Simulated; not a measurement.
# Timings for SiPH2O2: r²SCAN, CCSD(T) and more

SiPH2O2 (SMILES O[SiH]1O[P]1) has 6 atoms, and is taken here as neutral and with spin multiplicity 2. A run at the CCSD(T)/def2-SVP level (74 basis functions) finished in 24 s, on 1 thread of an AMD EPYC (Zen 3). Every run below took under a minute.

Neighbour distances include: Si–P 2.16 Å, P–O 1.75 Å, Si–O 1.65 to 1.69 Å, Si–H 1.47 Å. Single points, run with an electronic-structure code. Settings: unrestricted. Hardware for each run: 1 thread of an AMD EPYC (Zen 3).
- MP2 (def2-TZVPP, 174 functions; 12 frozen orbitals): 18 s; energy −781.41365 hartree, correlation energy −0.71196 hartree
- CCSD(T) (def2-SVP, 74 functions; 12 frozen orbitals): 24 s; energy −780.87082 hartree, correlation energy −0.60215 hartree

No cost ratio is given, since the runs differ in settings.

Another geometry was used too. Neighbour distances include: Si–P 2.17 Å, P–O 1.73 Å, Si–O 1.62 to 1.67 Å, Si–H 1.44 Å. Single point, run with an electronic-structure code. Settings: def2-SVP (74 functions); unrestricted; no search from other starts. r²SCAN-D4 took 7.2 s on 1 thread of an AMD EPYC (Zen 3). Result: energy −782.07959 hartree.

The CCSD(T)/def2-SVP run was launched with `dft run input.yaml --threads 1 --pin off --max-ram 2610MiB --events-out events.jsonl --progress --plain --runs-dir runs`.

Each time is the wall time of a single run on a shared host, where other jobs can slow it. The times of the program are those of a development build of December 2026. Unless noted, its times include a search for a lower state from other starts. Results belong to these settings; their convergence is not shown here.
